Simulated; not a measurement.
# HfH3OCl3: results and run times by method

HfH3OCl3 has 8 atoms, and is taken here as neutral and with spin multiplicity 1. A run at the CCSD(T)/def2-TZVPP level (255 basis functions) finished in 2.3 min, on 8 threads of an Arm Neoverse V2.

Neighbour distances: Hf–Cl 2.33 to 2.38 Å, Hf–O 2.33 Å, Hf–H 1.85 Å, O–H 0.96 Å. The geometry need not be a minimum. Single points, run with an electronic-structure code. Settings: core potential. Each run used 8 threads of an Arm Neoverse V2.

| Method | Basis | Energy (hartree) | Correlation energy (hartree) | HOMO–LUMO gap (eV) | Wall time | Notes |
| --- | --- | --- | --- | --- | --- | --- |
| LDA | def2-TZVPP (255 functions) | −1500.85295 | – | – | 0.90 s |  |
| PBE-D4 | def2-TZVPP (255 functions) | −1505.36386 | – | – | 1.4 s |  |
| B97M-V | def2-TZVPP (255 functions) | −1505.62476 | – | – | 6.5 s |  |
| r²SCAN-D4 | def2-TZVPP (255 functions) | −1505.88870 | – | – | 3.4 s |  |
| B3LYP-D4 | def2-TZVPP (255 functions) | −1506.06449 | – | – | 2.0 s |  |
| PBE0-D4 | def2-TZVPP (255 functions) | −1505.44456 | – | 6.75 | 2.3 s |  |
| ωB97M-V | def2-TZVPP (255 functions) | −1505.81479 | – | – | 6.5 s |  |
| PBE-QIDH | def2-TZVPP (255 functions) | −1505.10464 | – | – | 3.8 s | 16 frozen orbitals |
| MP2 | def2-QZVPP (438 functions) | −1504.25831 | −1.27703 | – | 8.5 s | 16 frozen orbitals |
| RPA@PBE | def2-TZVPP (255 functions) | −1504.67955 | −1.81727 | – | 3.6 s | 16 frozen orbitals |
| CCSD(T) | def2-TZVPP (255 functions) | −1504.18643 | −1.24760 | – | 2.3 min | 16 frozen orbitals |

With matching settings and hardware, PBE-QIDH/def2-TZVPP took about 2.7 times as long as PBE-D4/def2-TZVPP, RPA@PBE/def2-TZVPP about 2.5 times and CCSD(T)/def2-TZVPP about 98 times. No ratio to PBE-D4/def2-TZVPP is drawn for MP2/def2-QZVPP, since the runs differ in settings.

The CCSD(T)/def2-TZVPP run was launched with `dft run in.yaml --threads 8 --pin off --events-out ev --progress --plain --max-ram 19148MiB`.

Times are wall-clock times, each measured once on a shared host, where other jobs can slow it. The times of the program are those of a development build of December 2026. Unless noted, its times include a search for a lower state from other starts. Results belong to these settings; their convergence is not shown here.
